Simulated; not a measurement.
# Cd2Se2: results and run times by method

Cd2Se2 has 4 atoms, and is taken here with a charge of +1 and with spin multiplicity 2. A run at the CCSD(T)/def2-SVP level (126 basis functions) took 2.5 min, on 4 threads of an Arm Neoverse V2, building on an earlier run. Every run below took under five minutes.

Neighbour distances: Cd–Cd 2.83 Å, Cd–Se 2.84 Å, Se–Se 2.23 Å. Single points, computed with an electronic-structure code. Settings: unrestricted; no search from other starts. Each run used 4 threads of an Arm Neoverse V2.

| Method | Basis | Energy (hartree) | Correlation energy (hartree) | Wall time | Notes |
| --- | --- | --- | --- | --- | --- |
| PBE-D4 | def2-TZVP (176 functions) | −5137.77083 | – | 3.4 s | core potential; started from an earlier run |
| r²SCAN-D4 | def2-TZVP (176 functions) | −5138.55580 | – | 8.0 s | core potential; started from an earlier run |
| HF | STO-3G (90 functions) | −15570.26252 | – | 4.3 s |  |
| PBE0-D4 | def2-TZVP (176 functions) | −5137.88741 | – | 8.5 s | core potential; started from an earlier run; also forces |
| r²SCANh-D4 | def2-TZVP (176 functions) | −5138.51604 | – | 12 s | core potential; started from an earlier run |
| ωB97X-V | def2-TZVP (176 functions) | −5137.93406 | – | 21 s | core potential; started from an earlier run |
| MP2 | def2-TZVP (176 functions) | −5134.75593 | −1.50218 | 9.0 s | 18 frozen orbitals; core potential; started from an earlier run |
| RPA@PBE | def2-TZVP (176 functions) | −5135.22539 | −2.05650 | 8.5 s | 18 frozen orbitals; core potential; started from an earlier run |
| CCSD(T) | def2-SVP (126 functions) | −5133.76809 | −1.18890 | 2.5 min | 18 frozen orbitals; core potential; started from an earlier run |

No ratio to PBE-D4/def2-TZVP is drawn for the higher levels, because of different settings or a start from an earlier run.

The CCSD(T)/def2-SVP run was launched with `dft run in.yaml --threads 4 --pin off --events-out ev --progress --plain --max-ram 4787MiB`.

Each time is the wall time of a single run on a host shared with other jobs, which makes it rough. The times of the program are those of a development build of December 2026. Results belong to these settings; their convergence is not shown here.
